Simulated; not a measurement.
# CH2FInO at 2 levels of theory: results, times and hardware

CH2FInO has 6 atoms, and is taken here as neutral and with spin multiplicity 3, which need not be its ground state. A run at the PBE0/def2-TZVPD level (191 basis functions) needed 9.0 s, on 1 thread of an Intel Xeon 6975P-C (Granite Rapids). Every run below took under ten seconds.

Neighbour distances: In–F 2.04 Å, C–O 1.21 Å, C–H 1.11 to 1.12 Å. No bond of normal length joins CH2O and InF, which come within 1.99 Å. Single point, run with an electronic-structure code. Settings: def2-TZVPD (191 functions); unrestricted; core potential. PBE0 took 9.0 s on 1 thread of an Intel Xeon 6975P-C (Granite Rapids). Result: energy −404.29999 hartree.

Another geometry was used too. Neighbour distances: In–F 2.04 Å, C–O 1.21 Å, C–H 1.11 to 1.12 Å. No bond of normal length joins CH2O and InF, which come within 2.01 Å. Single point, computed with an electronic-structure code. Settings: def2-SVP (78 functions); unrestricted; no search from other starts; core potential. r²SCAN-D4 took 2.6 s on 1 thread of an Intel Xeon 6975P-C (Granite Rapids). Result: energy −404.22339 hartree.

The PBE0/def2-TZVPD run was launched with `dft run input.yaml --threads 1 --pin off --max-ram 2610MiB --events-out events.jsonl --progress --plain --runs-dir runs`.

Times are wall-clock times, each measured once on a shared host, where other jobs can slow it. The program was a development build of December 2026, and later builds may differ in speed. Unless noted, its times include a search for a lower state from other starts. The results hold for the settings shown, and need not be converged.
